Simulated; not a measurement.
C3H9AlO3: results and run times by method

C3H9AlO3 (SMILES CC(C)[O][Al]([OH])[OH]) has 16 atoms, and is taken here as neutral and with spin multiplicity 3, which need not be its ground state. A run at the ωB97X/def2-TZVPP level (354 basis functions) needed 1.8 min, on 4 threads of an Arm Neoverse V1.

Neighbour distances include: Al–O 1.68 to 1.69 Å, C–O 1.41 Å, C–C 1.51 to 1.52 Å, O–H 0.96 Å. Single point, run with an electronic-structure code. Settings: def2-TZVPP (354 functions); unrestricted. ωB97X took 1.8 min on 4 threads of an Arm Neoverse V1. Result: energy −587.83267 hartree.

Another geometry was used too. Neighbour distances include: Al–O 1.66 Å, C–O 1.40 Å, C–C 1.52 to 1.53 Å, O–H 0.95 Å. Single point, run with an electronic-structure code. Settings: def2-SVP (147 functions); unrestricted; no search from other starts. r²SCAN-D4 took 14 s on 2 threads of an Arm Neoverse V2. Result: energy −587.22404 hartree.

The ωB97X/def2-TZVPP run was launched with:
    dft run in.yaml --threads 4 --pin off --events-out ev --progress --plain --max-ram 11315MiB

Times are wall-clock times, each measured once on a shared host, where other jobs can slow it. The times of the program are those of a development build of December 2026. Unless noted, its times include a search for a lower state from other starts. The results hold for the settings shown, and need not be converged.
